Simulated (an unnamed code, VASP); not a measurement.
# P2 at 8 levels of theory: results, times and hardware

The system is a slab of composition P2. A run at the G₀W₀@LDA level (2 atoms, 6×6×1 k mesh) needed 51 min in VASP, with 1 MPI rank on an AMD EPYC (Zen 5).

Cell: 2 atoms, edges of 3.273, 3.273 and 26.152 Å, angles of 90°, 90° and 120°. Single points, computed with VASP 6.6.1. Settings: no spin polarisation.

| Method | Basis | k mesh | Gap (eV) | Largest force (eV/Å) | Wall time | Hardware | Notes |
| --- | --- | --- | --- | --- | --- | --- | --- |
| PBE | PAW (P), 520 eV | 12×12×1 | 1.92 | 0.229 | 34 s | 1 MPI rank, Intel Xeon 6975P-C (Granite Rapids) | also forces, stress and fields on a grid |
| r²SCAN | PAW (P), 520 eV | 12×12×1 | 2.20 | 0.146 | 99 s | 1 MPI rank, Intel Xeon 6975P-C (Granite Rapids) | also forces and stress |
| HF | PAW (P), 520 eV | 6×6×1 | 8.75 | 1.210 | 48 min | 1 MPI rank, Intel Xeon Platinum 8259CL (Cascade Lake) | also forces, stress and fields on a grid |
| HSE06 | PAW (P), 520 eV | 6×6×1 | 2.74 | 0.283 | 22 min | 1 MPI rank, Intel Xeon Platinum 8259CL (Cascade Lake) | also forces and stress |
| PBE0 | PAW (P), 520 eV | 6×6×1 | 3.47 | 0.309 | 5.6 min | 1 MPI rank, Intel Xeon Platinum 8259CL (Cascade Lake) | also forces, stress and fields on a grid |
| G₀W₀@LDA | PAW (P_GW), 500 eV | 6×6×1 | 3.41 | – | 51 min | 1 MPI rank, AMD EPYC (Zen 5) | 37 bands; screening to 60 eV; PRECFOCK = Fast |
| G₀W₀@PBEsol | PAW (P_GW), 500 eV | 9×9×1 | 3.27 | – | 1.7 h | 1 MPI rank, AMD EPYC (Zen 5) | 95 bands; screening to 60 eV; PRECFOCK = Fast |

With matching settings and hardware, PBE0 took about 0.12 times as long as HF. A ratio under one can come from fewer iterations or a quieter host. No ratio to HF is drawn for HSE06, G₀W₀@LDA or G₀W₀@PBEsol, since the runs differ in hardware or settings. From PBE to r²SCAN the gap goes from 1.92 to 2.20 eV. The 3.41 eV of G₀W₀@LDA is a quasiparticle gap; its starting point has 1.75 eV. The times of r²SCAN, HF, HSE06 and PBE0 include a first step with PBE, which took 15 s, 25 s, 28 s and 20 s. Of the 1.7 h for G₀W₀@PBEsol, the GW step itself took 7.9 min.

Another structure of this composition, at the start: 2 atoms, edges of 3.279, 3.279 and 26.152 Å, angles of 90°, 90° and 120°. Relaxations of the atoms and part of the cell, computed with the unnamed code. Settings: a 12×12×1 k mesh; no spin polarisation. Hardware for each run: one NVIDIA H100 GPU and 2 threads of an AMD EPYC 7R13 (Zen 3).

| Method | Basis | Gap (eV) | Notes |
| --- | --- | --- | --- |
| PBEsol | PAW, 420 eV | 1.88 | also fields on a grid |
| r²SCAN | PAW, 500 eV | 2.16 |  |

Starting cell: 2 atoms, edges of 3.273, 3.273 and 26.152 Å, angles of 90°, 90° and 120°. Relaxation of the atoms and part of the cell, run with the unnamed code. Settings: plane waves to 420 eV with PAW; a 6×6×1 k mesh; no spin polarisation. HSE06 result: gap 2.68 eV.

Each step of the G₀W₀@LDA run was launched with `mpirun -np 1 vasp_std > vasp.out`.

Times are wall-clock times, each measured once on a host shared with other jobs, which makes it rough. Gaps lie between the cell's highest filled and lowest empty level on the k mesh. Results belong to these settings; their convergence is not shown here.
